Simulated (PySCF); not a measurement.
# The cost of calculations on C3H11N3

C3H11N3 (SMILES NCC(N)CN) has 17 atoms, and is taken here as neutral and with spin multiplicity 1. An NMR calculation at the PBE0/pcSseg-1 level (157 basis functions) took 26 s in PySCF, on 1 thread of an Intel Xeon Platinum 8259CL (Cascade Lake). Every run below took under a minute.

Neighbour distances: C–N 1.45 to 1.46 Å, C–C 1.53 to 1.55 Å, N–H 1.01 to 1.02 Å, C–H 1.09 to 1.11 Å. NMR calculations, computed with PySCF 2.14.0 (with in-house routines). Settings: pcSseg-1 (157 functions); density fitting. Each run used 1 thread of an Intel Xeon Platinum 8259CL (Cascade Lake).

| Method | Mean C shielding (ppm) | Mean H shielding (ppm) | HOMO–LUMO gap (eV) | Wall time | Notes |
| --- | --- | --- | --- | --- | --- |
| BLYP | 118.9 | 29.48 | 4.99 | 36 s |  |
| PW91 | 123.8 | 29.35 | 5.03 | 27 s |  |
| PBE0 | 132.6 | 29.54 | 7.51 | 26 s | also field gradients |

No ratio to BLYP is drawn for PBE0, since the runs differ in settings.

Each time is the wall time of a single run on a shared host, where other jobs can slow it. Results belong to these settings; their convergence is not shown here.
